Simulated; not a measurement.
The cost of calculations on PN2H

PN2H (SMILES N#[N+][PH-]) has 4 atoms, and is taken here as neutral and with spin multiplicity 1. A run at the CCSD(T)/def2-TZVPP level (118 basis functions) took 5.4 s, on 1 thread of an Intel Xeon 6975P-C (Granite Rapids). Every run below took under ten seconds.

Neighbour distances: P–N 1.70 Å, N–N 1.13 Å, P–H 1.43 Å. Single points, computed with an electronic-structure code. Each run used 1 thread of an Intel Xeon 6975P-C (Granite Rapids).

Method   Basis                       Energy (hartree)  Correlation energy (hartree)  HOMO–LUMO gap (eV)  Dipole (D)  Wall time  Notes
PBE0     def2-TZVPD (126 functions)  −451.20948        –                             4.43                0.62        1.3 s      also forces
CCSD(T)  def2-TZVPP (118 functions)  −450.79960        −0.58458                      –                   –           5.4 s      7 frozen orbitals

No cost ratio is given, since the runs differ in settings.

Another geometry was used too. Neighbour distances: P–N 1.58 Å, N–N 1.13 Å, P–H 1.40 Å. Single point, run with an electronic-structure code. Settings: def2-SVP (51 functions); no search from other starts. r²SCAN-D4 took 0.50 s on 1 thread of an Intel Xeon 6975P-C (Granite Rapids). Result: energy −451.12780 hartree.

The CCSD(T)/def2-TZVPP run was launched with:
    dft run input.yaml --threads 1 --pin off --max-ram 2610MiB --events-out events.jsonl --progress --plain --runs-dir runs

Each time is the wall time of a single run on a shared host, where other jobs can slow it. The program was a development build of December 2026, and later builds may differ in speed. Unless noted, its times include a search for a lower state from other starts. The results hold for the settings shown, and need not be converged.
